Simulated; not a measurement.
The cost of calculations on C4H11NSi

C4H11NSi (SMILES NC1CCC1[SiH3]) has 17 atoms, and is taken here as neutral and with spin multiplicity 1. A run at the CCSD(T)/def2-SVP level (143 basis functions) needed 84 s, on 2 threads of an AMD EPYC (Zen 3). Every run below took under five minutes.

Neighbour distances include: Si–C 1.89 Å, C–N 1.44 Å, C–C 1.55 to 1.58 Å, Si–H 1.51 Å. Single points, run with an electronic-structure code. Each run used 2 threads of an AMD EPYC (Zen 3).

Method   Basis                       Energy (hartree)  Correlation energy (hartree)  Wall time  Notes
MP2      def2-TZVPP (351 functions)  −502.33348        −1.02956                      39 s       10 frozen orbitals
CCSD(T)  def2-SVP (143 functions)    −501.91309        −0.94313                      84 s       10 frozen orbitals

No ratio is drawn from the two times, since the runs differ in settings.

Another geometry was used too. Neighbour distances include: Si–C 1.90 Å, C–N 1.44 Å, C–C 1.53 to 1.56 Å, Si–H 1.46 to 1.47 Å. Single point, run with an electronic-structure code. Settings: def2-SVP (143 functions); no search from other starts. r²SCAN-D4 took 6.9 s on 2 threads of an AMD EPYC (Zen 3). Result: energy −502.84680 hartree, HOMO–LUMO gap 6.18 eV.

The CCSD(T)/def2-SVP run was launched with:
    dft run input.yaml --threads 2 --pin off --max-ram 5220MiB --events-out events.jsonl --progress --plain --runs-dir runs

Times are wall-clock times, each measured once on a host shared with other jobs, which makes it rough. The times of the program are those of a development build of December 2026. Unless noted, its times include a search for a lower state from other starts. Results belong to these settings; their convergence is not shown here.
